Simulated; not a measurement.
# What PBE and CCSD(T) cost for MgAlNH4

MgAlNH4 has 7 atoms, and is taken here as neutral and with spin multiplicity 1. A run at the CCSD(T)/def2-TZVPP level (161 basis functions) finished in 31 s, on 2 threads of an Arm Neoverse V2. Every run below took under a minute.

Neighbour distances include: Mg–Al 2.67 Å, Al–N 1.68 Å, Al–H 1.69 to 1.71 Å, Mg–H 1.68 to 1.91 Å. Single points, computed with an electronic-structure code. Settings: def2-TZVPP (161 functions). Each run used 2 threads of an Arm Neoverse V2.

| Method | Energy (hartree) | Correlation energy (hartree) | HOMO–LUMO gap (eV) | Wall time | Notes |
| --- | --- | --- | --- | --- | --- |
| PBE-D4 | −499.30644 | – | – | 1.6 s |  |
| r²SCAN-D4 | −499.55029 | – | – | 3.6 s |  |
| B3LYP-D4 | −499.69265 | – | – | 2.4 s |  |
| PBE0-D4 | −499.34392 | – | 3.79 | 2.2 s |  |
| ωB97M-V | −499.57037 | – | – | 8.0 s |  |
| CCSD(T) | −498.83093 | −0.57351 | – | 31 s | 7 frozen orbitals |

At the same numerical settings on the same kind of machine, r²SCAN-D4 took about 2.2 times as long as PBE-D4, ωB97M-V about 4.9 times and CCSD(T) about 19 times.

The CCSD(T) run was launched with `dft run in.yaml --threads 2 --pin off --events-out ev --progress --plain --max-ram 4352MiB`.

Times are wall-clock times, each measured once on a host shared with other jobs, which makes it rough. The times of the program are those of a development build of December 2026. Unless noted, its times include a search for a lower state from other starts. Results belong to these settings; their convergence is not shown here.
